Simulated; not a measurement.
# Pt2Ni at 9 levels of theory: results, times and hardware

Pt2Ni has 3 atoms, and is taken here as neutral and with spin multiplicity 3, which need not be its ground state. A run at the CCSD(T)/def2-TZVP level (125 basis functions) needed 3.9 min, on 2 threads of an Intel Xeon Platinum 8259CL (Cascade Lake), building on an earlier run.

Neighbour distances: Pt–Pt 2.42 Å, Pt–Ni 2.46 Å. Single points, run with an electronic-structure code. Settings: def2-TZVP (125 functions); unrestricted; core potential; started from an earlier run. Hardware for each run: 2 threads of an Intel Xeon Platinum 8259CL (Cascade Lake).

| Method | Energy (hartree) | Correlation energy (hartree) | Wall time | Notes |
| --- | --- | --- | --- | --- |
| PBE-D4 | −1746.89885 | – | 17 s | no search from other starts |
| r²SCAN-D4 | −1747.11000 | – | 41 s | no search from other starts |
| HF | −1743.62266 | – | 18 s | no search from other starts |
| BHLYP-D4 | −1746.63990 | – | 44 s | no search from other starts |
| CAM-B3LYP-D4 | −1746.97925 | – | 30 s | no search from other starts |
| PBE0-D4 | −1746.74779 | – | 19 s |  |
| B2PLYP | −1746.41114 | – | 47 s | 5 frozen orbitals; no search from other starts |
| RPA@PBE | −1745.47005 | −2.07137 | 25 s | 5 frozen orbitals; no search from other starts |
| CCSD(T) | −1745.03815 | −1.41549 | 3.9 min | 5 frozen orbitals; no search from other starts |

No ratio to PBE-D4 is drawn for the higher levels, because of different settings or a start from an earlier run. The T1 diagnostic reaches 0.064, so coupled cluster is less dependable here than usual.

The CCSD(T) run was launched with `dft run in.yaml --threads 2 --pin off --events-out ev --progress --plain --max-ram 4352MiB`.

Each time is the wall time of a single run on a host shared with other jobs, which makes it rough. The program was a development build of December 2026, and later builds may differ in speed. Unless noted, its times include a search for a lower state from other starts. The results hold for the settings shown, and need not be converged.
